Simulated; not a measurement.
# C6H7BO: results and run times by method

C6H7BO (SMILES C=CC1=CBC=C1O) has 15 atoms, and is taken here as neutral and with spin multiplicity 1. A run at the r²SCAN-D4/def2-SVP level (147 basis functions) took 6.0 s, on 2 threads of an Intel Xeon at 2.5 GHz (Skylake/Cascade Lake). Every run below took under ten seconds.

Neighbour distances include: C–O 1.34 Å, C–C 1.33 to 1.51 Å, B–C 1.54 to 1.57 Å, O–H 0.97 Å. Single points, run with an electronic-structure code. Hardware for each run: 2 threads of an Intel Xeon at 2.5 GHz (Skylake/Cascade Lake).

| Method | Basis | Energy (hartree) | HOMO–LUMO gap (eV) | Wall time | Notes |
| --- | --- | --- | --- | --- | --- |
| r²SCAN-D4 | def2-SVP (147 functions) | −332.41456 | 1.81 | 6.0 s | no search from other starts |
| HF | STO-3G (47 functions) | −326.61256 | – | 0.95 s |  |

No ratio is drawn from the two times, since the runs differ in settings.

The r²SCAN-D4/def2-SVP run was launched with `dft run input.yaml --threads 2 --pin off --max-ram 5220MiB --events-out events.jsonl --progress --plain --runs-dir runs`.

Times are wall-clock times, each measured once on a shared host, where other jobs can slow it. The times of the program are those of a development build of December 2026. Unless noted, its times include a search for a lower state from other starts. Results belong to these settings; their convergence is not shown here.
